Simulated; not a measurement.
# The cost of calculations on CH7N2

CH7N2 (SMILES [NH3+][CH-][NH3+]) has 10 atoms, and is taken here with a charge of +1 and with spin multiplicity 1. A run at the r²SCAN-D4/def2-SVP level (77 basis functions) finished in 4.5 s, on 1 thread of an AMD EPYC (Zen 3). Every run below took under ten seconds.

Neighbour distances: C–N 1.51 Å, N–H 1.03 to 1.04 Å, C–H 1.10 Å. Single points, run with an electronic-structure code. Hardware for each run: 1 thread of an AMD EPYC (Zen 3).

| Method | Basis | Energy (hartree) | Wall time | Notes |
| --- | --- | --- | --- | --- |
| r²SCAN-D4 | def2-SVP (77 functions) | −151.28290 | 4.5 s | no search from other starts |
| HF | STO-3G (22 functions) | −148.67877 | 0.41 s |  |

No cost ratio is given, since the runs differ in settings.

The r²SCAN-D4/def2-SVP run was launched with `dft run input.yaml --threads 1 --pin off --max-ram 2610MiB --events-out events.jsonl --progress --plain --runs-dir runs`.

Times are wall-clock times, each measured once on a shared host, where other jobs can slow it. The program was a development build of December 2026, and later builds may differ in speed. Unless noted, its times include a search for a lower state from other starts. Results belong to these settings; their convergence is not shown here.
